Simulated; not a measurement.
# Al2O at 2 levels of theory: results, times and hardware

The system is a crystal of composition Al2O. A relaxation of cell and atoms at the r²SCAN level (3 atoms, 11×11×11 k mesh) finished in 12 s, on 2 threads of an Intel Xeon 6975P-C (Granite Rapids).

Starting cell: 3 atoms, space group Fm-3m, edges of 3.521 Å, angles of 60°, 10.29 Å³ per atom. Relaxations of cell and atoms, computed with an electronic-structure code. Settings: an 11×11×11 k mesh; no spin polarisation.
- PBEsol (plane waves to 420 eV with PAW): 5.6 s on 2 threads of an Intel Xeon Platinum 8488C (Sapphire Rapids); relaxed volume 14.77 Å³/atom, no gap
- r²SCAN (plane waves to 500 eV with PAW; also fields on a grid): 12 s on 2 threads of an Intel Xeon 6975P-C (Granite Rapids); relaxed volume 14.85 Å³/atom, no gap

No ratio is drawn from the two times, since the runs differ in hardware and settings.

The r²SCAN run was launched with `dft run input.yaml --threads 2 --pin off --max-ram 4096MiB --backend cpu --events-out ev --progress --plain --runs-dir out`.

Each time is the wall time of a single run on a host shared with other jobs, which makes it rough. The times of the program are those of a development build of December 2026. The results hold for the settings shown, and need not be converged.
